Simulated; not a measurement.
Timings for VRu2Sn: PBE and r²SCAN

The system is a crystal of composition VRu2Sn. A relaxation of cell and atoms at the r²SCAN level (4 atoms, 14×14×14 k mesh) took 4.4 min, on 1 thread of an Intel Xeon Platinum 8488C (Sapphire Rapids). Every run below took under five minutes.

Starting cell: 4 atoms, space group Fm-3m, edges of 4.416 Å, angles of 60°, 15.22 Å³ per atom. Relaxations of cell and atoms, run with an electronic-structure code. Further output: populations. Settings: a 14×14×14 k mesh; spin-polarised.

Method  Basis        Relaxed volume (Å³/atom)  Gap (eV)  Net moment (μB)  Wall time  Hardware
PBE     PAW, 420 eV  15.21                     none      1.00             2.4 min    1 thread, Arm Neoverse V1
r²SCAN  PAW, 500 eV  14.90                     none      1.02             4.4 min    1 thread, Intel Xeon Platinum 8488C (Sapphire Rapids)

No ratio is drawn from the two times, since the runs differ in hardware and settings.

The r²SCAN run was launched with:
    dft run input.yaml --threads 1 --pin off --max-ram 2560MiB --backend cpu --events-out ev --progress --plain --runs-dir out

Each time is the wall time of a single run on a host shared with other jobs, which makes it rough. The times of the program are those of a development build of December 2026. With spin, its times can include a search for a lower state. Some runs may not have reached the lowest state. Results belong to these settings; their convergence is not shown here.
